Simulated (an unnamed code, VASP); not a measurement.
# Rb3TlSb2: PBEsol and r²SCAN

The system is a crystal of composition Rb3TlSb2. A relaxation of cell and atoms at the r²SCAN+rVV10 level (6 atoms, 6×6×4 k mesh) needed 2.4 h in VASP, with 1 MPI rank on an AMD EPYC (Zen 5).

Starting cell: 6 atoms, space group P-3m1, edges of 5.968, 5.968 and 7.359 Å, angles of 90°, 90° and 120°, 37.84 Å³ per atom. Relaxation of cell and atoms, run with VASP 6.6.1. Settings: plane waves to 550 eV with PAW (Rb_sv, Sb, Tl_d); a 6×6×4 k mesh; no spin polarisation. r²SCAN+rVV10 took 2.4 h with 1 MPI rank on an AMD EPYC (Zen 5). Result: relaxed volume 39.23 Å³/atom, no gap.

The time of r²SCAN+rVV10 includes a first relaxation with PBE, which took 31 min.

Starting cell: 12 atoms, space group P1, edges of 5.846, 11.797 and 7.240 Å, angles of 89.3°, 89.3° and 119.8°, 36.11 Å³ per atom. Relaxation of cell and atoms, run with the unnamed code. Settings: plane waves to 420 eV with PAW; a 4×4×2 k mesh; no spin polarisation; PBEsol. Result: relaxed volume 41.49 Å³/atom, no gap.

Each step of the r²SCAN+rVV10 run was launched with `mpirun -np 1 vasp_std > vasp.out`.

Times are wall-clock times, each measured once on a shared host, where other jobs can slow it. The unnamed code was a development build of December 2026. Results belong to these settings; their convergence is not shown here.
